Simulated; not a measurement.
# Timings for C2H7AlB: r²SCAN, CCSD(T) and more

C2H7AlB has 11 atoms, and is taken here as neutral and with spin multiplicity 2. A run at the CCSD(T)/def2-SVP level (95 basis functions) took 12 s, on 2 threads of an Intel Xeon Platinum 8488C (Sapphire Rapids). Every run below took under a minute.

Neighbour distances include: Al–C 2.16 to 2.22 Å, C–C 1.43 Å, B–C 1.54 Å, Al–H 1.58 Å. Single points, computed with an electronic-structure code. Settings: unrestricted. Hardware for each run: 2 threads of an Intel Xeon Platinum 8488C (Sapphire Rapids).

| Method | Basis | Energy (hartree) | Correlation energy (hartree) | Dipole (D) | Wall time | Notes |
| --- | --- | --- | --- | --- | --- | --- |
| PBE0 | def2-TZVPD (217 functions) | −347.42725 | – | 2.03 | 13 s | also forces |
| MP2 | def2-TZVPP (233 functions) | −346.91833 | −0.52019 | – | 7.5 s | 8 frozen orbitals |
| CCSD(T) | def2-SVP (95 functions) | −346.69724 | −0.49804 | – | 12 s | 8 frozen orbitals |

No ratio to PBE0/def2-TZVPD is drawn for MP2/def2-TZVPP or CCSD(T)/def2-SVP, since the runs differ in settings.

Another geometry was used too. Neighbour distances include: Al–C 2.07 to 2.16 Å, C–C 1.47 Å, B–C 1.52 Å, Al–H 1.54 Å. Single point, computed with an electronic-structure code. Settings: def2-SVP (95 functions); unrestricted; no search from other starts. r²SCAN-D4 took 2.6 s on 2 threads of an Intel Xeon Platinum 8488C (Sapphire Rapids). Result: energy −347.37669 hartree.

The CCSD(T)/def2-SVP run was launched with `dft run input.yaml --threads 2 --pin off --max-ram 4350MiB --events-out events.jsonl --progress --plain --runs-dir runs`.

Times are wall-clock times, each measured once on a shared host, where other jobs can slow it. The program was a development build of December 2026, and later builds may differ in speed. Unless noted, its times include a search for a lower state from other starts. Results belong to these settings; their convergence is not shown here.
